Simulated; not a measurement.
# C2S4: results and run times by method

C2S4 (SMILES S=C1SS[C]1[S-]) has 6 atoms, and is taken here with a charge of −1 and with spin multiplicity 2. A geometry optimisation at the B3LYP-D4/def2-TZVPPD level (278 basis functions) needed 1.9 min, on 4 threads of an Intel Xeon Platinum 8259CL (Cascade Lake).

Neighbour distances at the start: S–S 2.19 Å, C–S 1.67 to 1.81 Å, C–C 1.43 Å. Geometry optimisations, computed with an electronic-structure code. Settings: unrestricted.
- PBE-D4 (def2-SVPD, 148 functions): 52 s on 4 threads of an Arm Neoverse V2; energy −1667.75950 hartree
- r²SCAN-D4 (def2-TZVPPD, 278 functions): 3.7 min on 4 threads of an Intel Xeon Platinum 8259CL (Cascade Lake); energy −1668.97738 hartree
- HF (6-31G*, 106 functions): 20 s on 4 threads of an Arm Neoverse V2; energy −1665.79147 hartree
- B3LYP-D4 (def2-TZVPPD, 278 functions): 1.9 min on 4 threads of an Intel Xeon Platinum 8259CL (Cascade Lake); energy −1669.19853 hartree
- PBE0-D4 (def2-TZVPPD, 278 functions): 88 s on 4 threads of a virtual AMD Turin (Zen 5); energy −1668.48609 hartree

No ratio to PBE-D4/def2-SVPD is drawn for r²SCAN-D4/def2-TZVPPD, B3LYP-D4/def2-TZVPPD or PBE0-D4/def2-TZVPPD, since the runs differ in hardware and settings.

The B3LYP-D4/def2-TZVPPD run was launched with `dft run input.yaml --threads 4 --pin off --max-ram 10240MiB --backend cpu --events-out ev --progress --plain --runs-dir out`.

Times are wall-clock times, each measured once on a shared host, where other jobs can slow it. The times of the program are those of a development build of December 2026. Unless noted, its times include a search for a lower state from other starts. The results hold for the settings shown, and need not be converged.
